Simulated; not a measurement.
Timings for C9H7N: PBE, CCSD(T) and more

C9H7N (SMILES c1ccc2ncccc2c1) has 17 atoms, and is taken here as neutral and with spin multiplicity 1. A run at the CCSD(T)/cc-pVDZ level (165 basis functions) took 97 s, on 4 threads of an Arm Neoverse V1. Every run below took under five minutes.

Neighbour distances: C–N 1.31 to 1.36 Å, C–C 1.37 to 1.43 Å, C–H 1.08 to 1.09 Å. Single points, run with an electronic-structure code. Hardware for each run: 4 threads of an Arm Neoverse V1.

Method     Basis                    Energy (hartree)  Dipole (D)  Wall time  Notes
PBE-D4     def2-TZVPP               −401.58407        1.98        7.4 s      also forces
r²SCAN-D4  def2-TZVPP               −401.85044        2.02        13 s       also forces
B3LYP-D4   def2-TZVPP               −402.11281        2.05        16 s       also forces
PBE0-D4    def2-TZVPP               −401.61258        2.04        16 s       also forces
ωB97M-V    def2-TZVPP               −401.92237        2.05        36 s       also forces
B2PLYP     def2-TZVPP               −401.72902        –           23 s
MP2        cc-pVTZ (388 functions)  −401.07651        –           18 s
CCSD(T)    cc-pVDZ (165 functions)  −400.80537        –           97 s

At the same numerical settings on the same kind of machine, r²SCAN-D4/def2-TZVPP took about 1.8 times as long as PBE-D4/def2-TZVPP, and ωB97M-V/def2-TZVPP about 4.9 times. No ratio to PBE-D4/def2-TZVPP is drawn for B2PLYP/def2-TZVPP, MP2/cc-pVTZ or CCSD(T)/cc-pVDZ, since the runs differ in settings.

The CCSD(T)/cc-pVDZ run was launched with:
    dft run input.yaml --threads 4 --pin off --max-ram 11264MiB --backend cpu --events-out ev --progress --plain --runs-dir out

Each time is the wall time of a single run on a host shared with other jobs, which makes it rough. The program was a development build of December 2026, and later builds may differ in speed. Unless noted, its times include a search for a lower state from other starts. The results hold for the settings shown, and need not be converged.
